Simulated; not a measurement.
# Timings for C34H34Si2: PBE and PBE0

C34H34Si2 has 70 atoms, and is taken here with a charge of +1 and with spin multiplicity 2. A run at the PBE0-D4/def2-SVP level (682 basis functions) needed 20 s, on one NVIDIA H100 GPU and 2 threads of an AMD EPYC 7R13 (Zen 3). Every run below took under a minute.

Neighbour distances: Si–C 1.85 to 1.89 Å, C–C 1.24 to 1.48 Å, C–H 1.10 to 1.11 Å. Single points, run with an electronic-structure code. Settings: def2-SVP (682 functions); unrestricted; no search from other starts; density fitting. Hardware for each run: one NVIDIA H100 GPU and 2 threads of an AMD EPYC 7R13 (Zen 3).

| Method | Energy (hartree) | Wall time | Notes |
| --- | --- | --- | --- |
| PBE-D4 | −1891.80089 | 12 s | started from an earlier run |
| PBE0-D4 | −1891.98412 | 20 s |  |

No cost ratio is given, since the runs differ in settings.

The PBE0-D4 run was launched with `dft run in.yaml --threads 2 --pin off --events-out ev --progress --plain --max-ram 32768MiB --backend cuda --devices 0, --max-vram 18GiB`.

Times are wall-clock times, each measured once on a shared host, where other jobs can slow it. Other jobs may have used the GPU too. The times of the program are those of a development build of December 2026. Results belong to these settings; their convergence is not shown here.
